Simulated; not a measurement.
CH8BNSi at 11 levels of theory: results, times and hardware

CH8BNSi (SMILES C[SiH2]BN) has 12 atoms, and is taken here as neutral and with spin multiplicity 1. A run at the CCSD(T)/def2-TZVPP level (247 basis functions) needed 10 min, on 2 threads of an Arm Neoverse V2.

Neighbour distances include: Si–C 1.88 Å, B–Si 2.02 Å, B–N 1.39 Å, Si–H 1.50 Å. Single points, run with an electronic-structure code. Hardware for each run: 2 threads of an Arm Neoverse V2.

Method      Basis                       Energy (hartree)  Correlation energy (hartree)  HOMO–LUMO gap (eV)  Dipole (D)  Wall time  Notes
BLYP-D4     def2-TZVPP (247 functions)  −412.05697        –                             5.01                –           3.3 s
revPBE-D4   def2-TZVPP (247 functions)  −412.03298        –                             5.00                –           3.0 s
B97M-V      def2-TZVPP (247 functions)  −412.03832        –                             5.44                –           15 s
r²SCAN-D4   def2-TZVPP (247 functions)  −412.00670        –                             5.46                2.00        7.5 s      also forces
HSE06-D4    def2-TZVPP (247 functions)  −411.82397        –                             6.31                –           4.6 s
PBE0-D4     def2-TZVPP (247 functions)  −411.83897        –                             7.10                –           4.2 s
r²SCAN0-D4  def2-TZVPP (247 functions)  −411.99364        –                             7.41                –           7.0 s
PBE-QIDH    def2-TZVPP (247 functions)  −411.73036        –                             –                   –           8.5 s      8 frozen orbitals
MP2         def2-QZVPP (481 functions)  −411.37223        −0.66661                      –                   –           35 s       8 frozen orbitals
RPA@PBE     def2-TZVPP (247 functions)  −411.74699        −1.10103                      –                   –           9.0 s      8 frozen orbitals
CCSD(T)     def2-TZVPP (247 functions)  −411.39338        −0.70266                      –                   –           10 min     8 frozen orbitals

With matching settings and hardware, PBE-QIDH/def2-TZVPP took about 2.6 times as long as BLYP-D4/def2-TZVPP, RPA@PBE/def2-TZVPP about 2.7 times and CCSD(T)/def2-TZVPP about 180 times. No ratio to BLYP-D4/def2-TZVPP is drawn for r²SCAN-D4/def2-TZVPP or MP2/def2-QZVPP, since the runs differ in settings.

The CCSD(T)/def2-TZVPP run was launched with:
    dft run in.yaml --threads 2 --pin off --events-out ev --progress --plain --max-ram 4352MiB

Times are wall-clock times, each measured once on a host shared with other jobs, which makes it rough. The times of the program are those of a development build of December 2026. Unless noted, its times include a search for a lower state from other starts. The results hold for the settings shown, and need not be converged.
